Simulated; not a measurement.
# Timings for CH3NaSeSi: HF and r²SCAN

CH3NaSeSi (SMILES C1[SiH+][Na-][Se]1) has 7 atoms, and is taken here as neutral and with spin multiplicity 1. A run at the r²SCAN-D4/def2-SVP level (94 basis functions) took 9.1 s, on 1 thread of an AMD EPYC (Zen 3). Every run below took under ten seconds.

Neighbour distances include: Na–Se 2.61 Å, C–Se 1.98 Å, Na–Si 2.99 Å, Si–C 1.88 Å. Single points, run with an electronic-structure code. Each one ran with 1 thread of an AMD EPYC (Zen 3).

| Method | Basis | Energy (hartree) | Wall time | Notes |
| --- | --- | --- | --- | --- |
| r²SCAN-D4 | def2-SVP (94 functions) | −2892.65832 | 9.1 s | no search from other starts |
| HF | STO-3G (44 functions) | −2858.13212 | 1.1 s |  |

No cost ratio is given, since the runs differ in settings.

The r²SCAN-D4/def2-SVP run was launched with `dft run input.yaml --threads 1 --pin off --max-ram 2610MiB --events-out events.jsonl --progress --plain --runs-dir runs`.

Times are wall-clock times, each measured once on a shared host, where other jobs can slow it. The program was a development build of December 2026, and later builds may differ in speed. Unless noted, its times include a search for a lower state from other starts. Results belong to these settings; their convergence is not shown here.
